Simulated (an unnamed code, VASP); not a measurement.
# Ge4 at 3 levels of theory: results, times and hardware

The system is an interface cell of composition Ge4.

Cell: 4 atoms, edges of 4.156, 5.878 and 3.953 Å, angles of 90°. Single points with forces, populations and analysis of states, computed with the unnamed code. Settings: a 4×3×4 k mesh; no spin polarisation. Each one ran with one NVIDIA H100 GPU and 2 threads of an AMD EPYC 7R13 (Zen 3).

| Method | Basis | Gap (eV) | Largest force (eV/Å) |
| --- | --- | --- | --- |
| r²SCAN | PAW, 500 eV | 0.38 | 0.028 |
| HSE06 | PAW, 420 eV | 0.29 | 0.019 |

Another structure of this composition: 4 atoms, edges of 4.624, 4.624 and 4.601 Å, angles of 90°. Single points with forces and stress, computed with VASP 6.6.1. Settings: no spin polarisation.

| Method | Basis | k mesh | Gap (eV) | Wall time | Hardware | Notes |
| --- | --- | --- | --- | --- | --- | --- |
| PBEsol | PAW (Ge_d), 410 eV | 6×6×4 | none | 57 s | 1 MPI rank, Intel Xeon Platinum 8481C (Sapphire Rapids) |  |
| r²SCAN | PAW (Ge_d), 450 eV | 4×4×2 | none | 99 s | 1 MPI rank, Intel Xeon Platinum 8481C (Sapphire Rapids) |  |
| HSE06 | PAW (Ge_d), 410 eV | 4×4×2 | none | 42 min | 1 MPI rank, AMD EPYC (Zen 5) | also fields on a grid |

No ratio to PBEsol is drawn for r²SCAN or HSE06, since the runs differ in hardware or settings. The times of r²SCAN and HSE06 include a first step with PBE, which took 25 s and 14 s.

The HSE06 (unnamed code) run was launched with `dft run in.yaml --threads 2 --pin off --max-ram 19000MiB --runs-dir r --events-out ev --progress --plain --backend cuda --devices 0, --max-vram 18GiB`.

Each time is the wall time of a single run on a shared host, where other jobs can slow it. The unnamed code was a development build of December 2026. Gaps lie between the cell's highest filled and lowest empty level on the k mesh. The 4×4×2 mesh is coarse, and a denser one would cost more. The results hold for the settings shown, and need not be converged.
